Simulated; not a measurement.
# How long does r²SCAN take for Si2SbH2Cl?

Si2SbH2Cl has 6 atoms, and is taken here as neutral and with spin multiplicity 1. A run at the r²SCAN-D4/def2-SVP level (90 basis functions) needed 6.6 s, on 1 thread of an AMD EPYC (Zen 3). Every run below took under ten seconds.

Neighbour distances include: Si–Sb 2.56 to 2.76 Å, Si–Cl 2.14 Å, Si–Si 2.31 Å, Sb–H 1.74 Å. Single points, computed with an electronic-structure code. Each one ran with 1 thread of an AMD EPYC (Zen 3).

| Method | Basis | Energy (hartree) | HOMO–LUMO gap (eV) | Wall time | Notes |
| --- | --- | --- | --- | --- | --- |
| r²SCAN-D4 | def2-SVP (90 functions) | −1280.31018 | 1.26 | 6.6 s | no search from other starts; core potential |
| HF | STO-3G (56 functions) | −7278.29805 | – | 2.8 s |  |

No ratio is drawn from the two times, since the runs differ in settings.

The r²SCAN-D4/def2-SVP run was launched with `dft run input.yaml --threads 1 --pin off --max-ram 2610MiB --events-out events.jsonl --progress --plain --runs-dir runs`.

Each time is the wall time of a single run on a host shared with other jobs, which makes it rough. The times of the program are those of a development build of December 2026. Unless noted, its times include a search for a lower state from other starts. Results belong to these settings; their convergence is not shown here.
